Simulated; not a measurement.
What LDA and CCSD(T) cost for C2H6FOTa

C2H6FOTa (SMILES [CH3][Ta]([CH3])(=[O])[F]) has 11 atoms, and is taken here as neutral and with spin multiplicity 1. A run at the CCSD(T)/def2-TZVPP level (264 basis functions) needed 5.1 min, on 4 threads of an Arm Neoverse V2. Every run below took under ten minutes.

Neighbour distances: Ta–F 1.88 Å, Ta–O 1.71 Å, Ta–C 2.15 Å, C–H 1.09 to 1.10 Å. Single points, run with an electronic-structure code. Settings: core potential. Hardware for each run: 4 threads of an Arm Neoverse V2.

Method     Basis                       Energy (hartree)  Correlation energy (hartree)  HOMO–LUMO gap (eV)  Dipole (D)  Wall time  Notes
LDA        def2-TZVPP (264 functions)  −310.13741        –                             4.46                –           1.2 s
revPBE-D4  def2-TZVPP (264 functions)  −312.18433        –                             4.63                –           1.9 s
B97M-V     def2-TZVPP (264 functions)  −312.12583        –                             5.19                –           11 s
r²SCAN-D4  def2-TZVPP (264 functions)  −312.08734        –                             5.09                2.99        4.8 s      also forces
BHLYP-D4   def2-TZVPP (264 functions)  −311.92739        –                             9.16                –           2.8 s
HSE06-D4   def2-TZVPP (264 functions)  −311.87762        –                             6.08                –           2.8 s
PBE0-D4    def2-TZVPP (264 functions)  −311.89135        –                             6.86                –           2.6 s
B2PLYP     def2-TZVPP (264 functions)  −311.89324        –                             –                   –           5.5 s      4 frozen orbitals
MP2        def2-QZVPP (489 functions)  −311.56410        −1.38320                      –                   –           18 s       4 frozen orbitals
RPA@PBE    def2-TZVPP (264 functions)  −312.01529        −1.92818                      –                   –           7.5 s      4 frozen orbitals
CCSD(T)    def2-TZVPP (264 functions)  −311.49042        −1.32238                      –                   –           5.1 min    4 frozen orbitals

On like hardware and at like settings, B2PLYP/def2-TZVPP took about 4.4 times as long as LDA/def2-TZVPP, RPA@PBE/def2-TZVPP about 6.0 times and CCSD(T)/def2-TZVPP about 240 times. No ratio to LDA/def2-TZVPP is drawn for r²SCAN-D4/def2-TZVPP or MP2/def2-QZVPP, since the runs differ in settings.

The CCSD(T)/def2-TZVPP run was launched with:
    dft run in.yaml --threads 4 --pin off --events-out ev --progress --plain --max-ram 10444MiB

Each time is the wall time of a single run on a host shared with other jobs, which makes it rough. The times of the program are those of a development build of December 2026. Unless noted, its times include a search for a lower state from other starts. The results hold for the settings shown, and need not be converged.
